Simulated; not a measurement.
# C4H13NSi at 2 levels of theory: results, times and hardware

C4H13NSi (SMILES CC[SiH2]N(C)C) has 19 atoms, and is taken here as neutral and with spin multiplicity 1. A run at the r²SCAN-D4/def2-SVP level (153 basis functions) finished in 0.62 s, on 4 threads of an AMD EPYC 9R45 (Zen 5). Every run below took under ten seconds.

Neighbour distances include: Si–N 1.72 Å, Si–C 1.90 Å, C–N 1.44 Å, C–C 1.52 Å. Single points, run with an electronic-structure code. Each one ran with 4 threads of an AMD EPYC 9R45 (Zen 5).

| Method | Basis | Energy (hartree) | Wall time | Notes |
| --- | --- | --- | --- | --- |
| r²SCAN-D4 | def2-SVP (153 functions) | −504.09162 | 0.62 s | no search from other starts |
| HF | STO-3G (47 functions) | −496.57217 | 0.12 s |  |

No ratio is drawn from the two times, since the runs differ in settings.

The r²SCAN-D4/def2-SVP run was launched with `dft run input.yaml --threads 4 --pin off --max-ram 7830MiB --events-out events.jsonl --progress --plain --runs-dir runs`.

Times are wall-clock times, each measured once on a shared host, where other jobs can slow it. The times of the program are those of a development build of December 2026. Unless noted, its times include a search for a lower state from other starts. Results belong to these settings; their convergence is not shown here.
